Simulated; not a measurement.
# Timings for C4H4BrNO: HF and r²SCAN

C4H4BrNO (SMILES Cc1nocc1Br) has 11 atoms, and is taken here as neutral and with spin multiplicity 1. A run at the r²SCAN-D4/def2-SVP level (136 basis functions) finished in 1.5 s, on 4 threads of an Arm Neoverse V2.

Neighbour distances include: C–Br 1.87 Å, N–O 1.35 Å, C–O 1.33 Å, C–N 1.30 Å. Single points, computed with an electronic-structure code. Hardware for each run: 4 threads of an Arm Neoverse V2.

| Method | Basis | Energy (hartree) | Wall time | Notes |
| --- | --- | --- | --- | --- |
| r²SCAN-D4 | def2-SVP (136 functions) | −2858.22186 | 1.5 s | no search from other starts |
| HF | STO-3G (52 functions) | −2824.16851 | 0.20 s |  |

No cost ratio is given, since the runs differ in settings.

The r²SCAN-D4/def2-SVP run was launched with `dft run input.yaml --threads 4 --pin off --max-ram 7830MiB --events-out events.jsonl --progress --plain --runs-dir runs`.

Times are wall-clock times, each measured once on a shared host, where other jobs can slow it. The times of the program are those of a development build of December 2026. Unless noted, its times include a search for a lower state from other starts. Results belong to these settings; their convergence is not shown here.
